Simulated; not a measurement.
# Timings for C2H6FO2: HF and r²SCAN

C2H6FO2 (SMILES COC([OH2+])F) has 11 atoms, and is taken here with a charge of +1 and with spin multiplicity 1. A run at the r²SCAN-D4/def2-SVP level (100 basis functions) finished in 1.6 s, on 2 threads of an Arm Neoverse V2. Every run below took under ten seconds.

Neighbour distances: C–F 1.31 Å, C–O 1.27 to 1.77 Å, O–H 0.98 Å, C–H 1.09 to 1.10 Å. Single points, computed with an electronic-structure code. Hardware for each run: 2 threads of an Arm Neoverse V2.

| Method | Basis | Energy (hartree) | Wall time | Notes |
| --- | --- | --- | --- | --- |
| r²SCAN-D4 | def2-SVP (100 functions) | −329.38849 | 1.6 s | no search from other starts |
| HF | STO-3G (31 functions) | −323.80153 | 0.12 s |  |

No ratio is drawn from the two times, since the runs differ in settings.

The r²SCAN-D4/def2-SVP run was launched with `dft run input.yaml --threads 2 --pin off --max-ram 4350MiB --events-out events.jsonl --progress --plain --runs-dir runs`.

Times are wall-clock times, each measured once on a shared host, where other jobs can slow it. The times of the program are those of a development build of December 2026. Unless noted, its times include a search for a lower state from other starts. The results hold for the settings shown, and need not be converged.
